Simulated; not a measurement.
C2H6GeO2Si: results and run times by method

C2H6GeO2Si (SMILES O[SiH](O)C#[C][GeH3]) has 12 atoms, and is taken here as neutral and with spin multiplicity 1. A run at the CCSD(T)/def2-TZVPP level (298 basis functions) took 4.8 s, on one NVIDIA H100 GPU and 2 threads of an AMD EPYC 7R13 (Zen 3).

Neighbour distances include: Ge–C 1.90 Å, Si–O 1.63 to 1.64 Å, Si–C 1.83 Å, C–C 1.21 Å. Single points, run with an electronic-structure code. Each run used one NVIDIA H100 GPU and 2 threads of an AMD EPYC 7R13 (Zen 3).

Method     Basis                       Energy (hartree)  Correlation energy (hartree)  HOMO–LUMO gap (eV)  Dipole (D)  Wall time  Notes
PBE-D4     def2-TZVPP (298 functions)  −2596.19692       –                             5.50                2.73        2.0 s      also forces
r²SCAN-D4  def2-TZVPP (298 functions)  −2596.77182       –                             5.97                2.81        2.4 s      also forces
B3LYP-D4   def2-TZVPP (298 functions)  −2597.01311       –                             7.19                2.83        2.1 s      also forces
PBE0-D4    def2-TZVPP (298 functions)  −2596.28626       –                             7.63                –           1.9 s
ωB97X-V    def2-TZVPP (298 functions)  −2596.61319       –                             12.11               –           3.2 s
B2PLYP     def2-TZVPP (298 functions)  −2596.27774       –                             –                   –           2.4 s      18 frozen orbitals
MP2        def2-QZVPP (567 functions)  −2594.97980       −1.48414                      –                   –           5.0 s      18 frozen orbitals
CCSD(T)    def2-TZVPP (298 functions)  −2594.66280       −1.22912                      –                   –           4.8 s      18 frozen orbitals

No ratio to PBE-D4/def2-TZVPP is drawn for the higher levels, because of different settings or a GPU on a shared host.

The CCSD(T)/def2-TZVPP run was launched with:
    dft run in.yaml --threads 2 --pin off --events-out ev --progress --plain --max-ram 22528MiB --backend cuda --devices 0, --max-vram 18GiB

Times are wall-clock times, each measured once on a host shared with other jobs, which makes it rough. Other jobs may have used the GPU too. The program was a development build of December 2026, and later builds may differ in speed. Unless noted, its times include a search for a lower state from other starts. Results belong to these settings; their convergence is not shown here.
